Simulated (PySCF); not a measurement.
# C7H8FN: results and run times by method

C7H8FN (SMILES N#CC12CCC(F)C1C2) has 17 atoms, and is taken here as neutral and with spin multiplicity 1. An NMR calculation at the PBE0/pcSseg-1 level (193 basis functions) needed 33 s in PySCF, on 1 thread of an Arm Neoverse V1. Every run below took under a minute.

Neighbour distances: C–F 1.38 Å, C–N 1.15 Å, C–C 1.42 to 1.54 Å, C–H 1.08 to 1.10 Å. NMR calculations, computed with PySCF 2.14.0 (with in-house routines). Settings: density fitting. Each run used 1 thread of an Arm Neoverse V1.

| Method | Basis | Mean C shielding (ppm) | Mean H shielding (ppm) | HOMO–LUMO gap (eV) | Wall time | Notes |
| --- | --- | --- | --- | --- | --- | --- |
| OPBE | 3-21G (97 functions) | 164.4 | 30.69 | 6.91 | 16 s |  |
| PBE0 | pcSseg-1 (193 functions) | 136.4 | 29.46 | 8.98 | 33 s | also field gradients |

No ratio is drawn from the two times, since the runs differ in settings.

Times are wall-clock times, each measured once on a shared host, where other jobs can slow it. Results belong to these settings; their convergence is not shown here.
